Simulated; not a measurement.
# How long does CCSD(T) take for Si2HCl3F2?

Si2HCl3F2 (SMILES F[SiH](F)[Si](Cl)(Cl)Cl) has 8 atoms, and is taken here as neutral and with spin multiplicity 3, which need not be its ground state. A run at the CCSD(T)/cc-pVTZ-DK level (244 basis functions) took 75 s, on one NVIDIA H100 GPU and 2 threads of an AMD EPYC 7R13 (Zen 3). Every run below took under five minutes.

Neighbour distances: Si–Cl 2.03 to 2.04 Å, Si–Si 2.34 Å, Si–F 1.59 Å, Si–H 1.48 Å. Single points, run with an electronic-structure code.

| Method | Basis | Energy (hartree) | Correlation energy (hartree) | Wall time | Hardware | Notes |
| --- | --- | --- | --- | --- | --- | --- |
| SVWN5 | def2-mTZVP (151 functions) | −2152.07585 | – | 20 s | 2 threads, AMD EPYC 7R13 (Zen 3) | restricted open-shell |
| CCSD(T) | cc-pVTZ-DK (244 functions) | −2163.06080 | −1.39308 | 75 s | 1 × NVIDIA H100 + 2 threads, AMD EPYC 7R13 (Zen 3) | 27 frozen orbitals; unrestricted |

No ratio is drawn from the two times, since the runs differ in hardware and settings.

The CCSD(T)/cc-pVTZ-DK run was launched with `dft run in.yaml --threads 2 --pin off --events-out ev --progress --plain --max-ram 32768MiB --backend cuda --devices 0, --max-vram 18GiB`.

Times are wall-clock times, each measured once on a shared host, where other jobs can slow it. Other jobs may have used the GPU too. The program was a development build of December 2026, and later builds may differ in speed. Unless noted, its times include a search for a lower state from other starts. The results hold for the settings shown, and need not be converged.
